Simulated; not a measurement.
# BSiH6O: results and run times by method

BSiH6O (SMILES B[SiH2][OH2+]) has 9 atoms, and is taken here with a charge of +1 and with spin multiplicity 1. A run at the CCSD(T)/def2-TZVPP level (188 basis functions) finished in 33 s, on 2 threads of an Arm Neoverse V2. Every run below took under a minute.

Neighbour distances include: Si–O 1.85 Å, B–Si 2.00 Å, Si–H 1.48 Å, O–H 0.97 Å. Single points, run with an electronic-structure code. Settings: def2-TZVPP (188 functions). Each one ran with 2 threads of an Arm Neoverse V2.

| Method | Energy (hartree) | Correlation energy (hartree) | HOMO–LUMO gap (eV) | Wall time | Notes |
| --- | --- | --- | --- | --- | --- |
| PBE-D4 | −392.64041 | – | – | 1.6 s |  |
| r²SCAN-D4 | −392.83850 | – | – | 3.6 s |  |
| B3LYP-D4 | −392.96597 | – | – | 2.3 s |  |
| PBE0-D4 | −392.68345 | – | 6.53 | 2.3 s |  |
| ωB97M-V | −392.85154 | – | – | 7.5 s |  |
| CCSD(T) | −392.27943 | −0.51578 | – | 33 s | 7 frozen orbitals |

On like hardware and at like settings, r²SCAN-D4 took about 2.3 times as long as PBE-D4, ωB97M-V about 4.7 times and CCSD(T) about 20 times.

The CCSD(T) run was launched with `dft run in.yaml --threads 2 --pin off --events-out ev --progress --plain --max-ram 4352MiB`.

Each time is the wall time of a single run on a host shared with other jobs, which makes it rough. The program was a development build of December 2026, and later builds may differ in speed. Unless noted, its times include a search for a lower state from other starts. The results hold for the settings shown, and need not be converged.
